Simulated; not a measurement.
In2I6 at 3 levels of theory: results, times and hardware

In2I6 has 8 atoms, and is taken here as neutral and with spin multiplicity 3, which need not be its ground state. A run at the PBE0-D4/def2-SVP level (208 basis functions) finished in 83 s, on 4 threads of an Arm Neoverse V1.

Neighbour distances: In–I 2.67 to 2.88 Å. Single points, run with an electronic-structure code. Settings: def2-SVP (208 functions); unrestricted; no search from other starts; core potential. Each one ran with 4 threads of an Arm Neoverse V1.

Method     Energy (hartree)  Wall time  Notes
PBE-D4     −2166.68049       43 s       started from an earlier run
r²SCAN-D4  −2167.57209       1.9 min    started from an earlier run
PBE0-D4    −2166.81796       83 s

No ratio to PBE-D4 is drawn for r²SCAN-D4 or PBE0-D4, because of different settings or a start from an earlier run.

The PBE0-D4 run was launched with:
    dft run in.yaml --threads 4 --pin off --events-out ev --progress --plain --max-ram 6963MiB

Times are wall-clock times, each measured once on a host shared with other jobs, which makes it rough. The times of the program are those of a development build of December 2026. The results hold for the settings shown, and need not be converged.
